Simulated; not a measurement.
# Timings for Zn16Ge15As32: PBEsol and HSE06

The system is a supercell of composition Zn16Ge15As32 with a charge of −4 per cell. A run at the HSE06 level (63 atoms, 1×1×1 shifted k mesh) finished in 65 s, on one NVIDIA GB300 GPU and 8 threads of an Arm Neoverse V2. Every run below took under five minutes.

Cell: 63 atoms, edges of 11.309, 11.309 and 11.184 Å, angles of 90°, 22.71 Å³ per atom. Single point with forces, populations and analysis of states, computed with an electronic-structure code. Settings: plane waves to 420 eV with PAW; a 1×1×1 shifted k mesh; no spin polarisation; symmetry off. HSE06 took 65 s on one NVIDIA GB300 GPU and 8 threads of an Arm Neoverse V2. Result: largest force 0.334 eV/Å.

At one k point in this cell, the results of HSE06 may be off.

Starting cell: 63 atoms, edges of 11.309, 11.309 and 11.184 Å, angles of 90°, 22.71 Å³ per atom. Its atoms' positions may differ from those above. Relaxation of the atoms, run with an electronic-structure code. Further output: populations. Settings: plane waves to 420 eV with PAW; a 1×1×1 shifted k mesh; no spin polarisation; symmetry off. PBEsol took 11 s on one NVIDIA GB300 GPU and 8 threads of an Arm Neoverse V2. Result: gap 0.65 eV.

The HSE06 run was launched with `dft run in.yaml --threads 8 --pin off --max-ram 118750MiB --runs-dir r --events-out ev --progress --plain --backend cuda --devices 0,`.

Times are wall-clock times, each measured once on a shared host, where other jobs can slow it. Other jobs may have used the GPU too. The times of the program are those of a development build of December 2026. Gaps lie between the cell's highest filled and lowest empty level on the k mesh. The results hold for the settings shown, and need not be converged.
